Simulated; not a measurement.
# How long does CCSD(T) take for CH5BIIn?

CH5BIIn has 9 atoms, and is taken here as neutral and with spin multiplicity 1. A run at the CCSD(T)/def2-TZVPP level (232 basis functions) finished in 2.8 min, on 4 threads of an AMD EPYC 7B13 (Zen 3).

Neighbour distances include: In–I 3.27 Å, C–I 2.22 Å, B–I 2.51 Å, In–C 2.17 Å. Single points, run with an electronic-structure code. Settings: core potential. Each run used 4 threads of an AMD EPYC 7B13 (Zen 3).

| Method | Basis | Energy (hartree) | Correlation energy (hartree) | HOMO–LUMO gap (eV) | Dipole (D) | Wall time | Notes |
| --- | --- | --- | --- | --- | --- | --- | --- |
| LDA | def2-TZVPP (232 functions) | −552.36241 | – | 3.34 | – | 1.2 s |  |
| BLYP-D4 | def2-TZVPP (232 functions) | −553.65364 | – | 3.41 | – | 2.1 s |  |
| B97M-V | def2-TZVPP (232 functions) | −553.78398 | – | 3.92 | – | 7.5 s |  |
| r²SCAN-D4 | def2-TZVPP (232 functions) | −553.92572 | – | 3.91 | 1.26 | 3.9 s | also forces |
| HF | def2-TZVP (192 functions) | −551.30337 | – | – | 1.66 | 2.4 s | also forces |
| HSE06-D4 | def2-TZVPP (232 functions) | −553.70415 | – | 4.64 | – | 3.2 s |  |
| PBE0-D4 | def2-TZVPP (232 functions) | −553.71212 | – | 5.40 | – | 2.8 s |  |
| r²SCAN0-D4 | def2-TZVPP (232 functions) | −553.86277 | – | 5.69 | – | 4.3 s |  |
| PBE-QIDH | def2-TZVPP (232 functions) | −553.33986 | – | – | – | 6.0 s | 10 frozen orbitals |
| MP2 | def2-QZVPP (428 functions) | −552.76343 | −1.45312 | – | – | 16 s | 10 frozen orbitals |
| RPA@PBE | def2-TZVPP (232 functions) | −552.79654 | −1.54763 | – | – | 6.0 s | 10 frozen orbitals |
| CCSD(T) | def2-TZVPP (232 functions) | −552.40699 | −1.10260 | – | – | 2.8 min | 10 frozen orbitals |

At the same numerical settings on the same kind of machine, PBE-QIDH/def2-TZVPP took about 5.0 times as long as LDA/def2-TZVPP, RPA@PBE/def2-TZVPP about 5.0 times and CCSD(T)/def2-TZVPP about 140 times. No ratio to LDA/def2-TZVPP is drawn for r²SCAN-D4/def2-TZVPP or MP2/def2-QZVPP, since the runs differ in settings.

The CCSD(T)/def2-TZVPP run was launched with `dft run in.yaml --threads 4 --pin off --events-out ev --progress --plain --max-ram 10444MiB`.

Each time is the wall time of a single run on a host shared with other jobs, which makes it rough. The program was a development build of December 2026, and later builds may differ in speed. Unless noted, its times include a search for a lower state from other starts. The results hold for the settings shown, and need not be converged.
